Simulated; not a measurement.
# PbTeS4 at 2 levels of theory: results, times and hardware

The system is a crystal of composition PbTeS4. A run at the r²SCAN level (6 atoms, 4×8×8 k mesh) took 73 s, on 1 thread of an AMD EPYC 7R43 (Zen 3). Every run below took under five minutes.

Cell: 6 atoms, space group Amm2, edges of 7.730, 4.896 and 4.896 Å, angles of 121.6°, 90° and 90°, 26.30 Å³ per atom. Single points with forces and stress, run with an electronic-structure code. Settings: a 4×8×8 k mesh; no spin polarisation. Each one ran with 1 thread of an AMD EPYC 7R43 (Zen 3).
- PBE (plane waves to 420 eV with PAW; also bands on a path, DOS, Bader charges, populations and fields on a grid): 4.0 min; no gap, pressure 0.0 GPa, largest force 0.002 eV/Å
- r²SCAN (plane waves to 500 eV with PAW): 73 s; no gap, pressure −1.0 GPa, largest force 0.038 eV/Å

No ratio is drawn from the two times, since the runs differ in settings.

The r²SCAN run was launched with `dft run input.yaml --threads 1 --pin off --max-ram 2560MiB --backend cpu --events-out ev --progress --plain --runs-dir out`.

Each time is the wall time of a single run on a host shared with other jobs, which makes it rough. The times of the program are those of a development build of December 2026. Results belong to these settings; their convergence is not shown here.
